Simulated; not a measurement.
# The cost of calculations on Ga63AsO96

The system is a supercell of composition Ga63AsO96 with a charge of +1 per cell. A run at the HSE06 level (160 atoms, 1×1×1 k mesh) finished in 2.1 min, on one NVIDIA H100 GPU and 4 threads of an AMD EPYC 7R13 (Zen 3), building on an earlier run. Every run below took under five minutes.

Cell: 160 atoms, edges of 12.456, 12.333 and 11.754 Å, angles of 90°, 103.7° and 90°, 10.96 Å³ per atom. Single points with forces, run with an electronic-structure code. Settings: spin-polarised; total moment held. Each one ran with one NVIDIA H100 GPU and 4 threads of an AMD EPYC 7R13 (Zen 3).
- PBE (plane waves to 420 eV with PAW (an earlier set); 2×2×2 shifted mesh; started from an earlier run; also populations, field gradients and analysis of states): 79 s; gap 0.13 eV, largest force 0.714 eV/Å, net moment 1.00 μB
- r²SCAN (plane waves to 500 eV with PAW (an earlier set); 1×1×1 mesh): 6.5 s; gap 0.23 eV, largest force 0.297 eV/Å, net moment 1.00 μB
- HSE06 (plane waves to 420 eV with PAW (an earlier set); 1×1×1 mesh; started from an earlier run; also populations, field gradients and analysis of states): 2.1 min; gap 0.65 eV, largest force 0.530 eV/Å, net moment 1.00 μB

No ratio to PBE is drawn for r²SCAN or HSE06, since the runs differ in settings.

Each time is the wall time of a single run on a shared host, where other jobs can slow it. Other jobs may have used the GPU too. The program was a development build of December 2026, and later builds may differ in speed. With spin, its times can include a search for a lower state. Gaps lie between the cell's highest filled and lowest empty level on the k mesh. The results hold for the settings shown, and need not be converged.
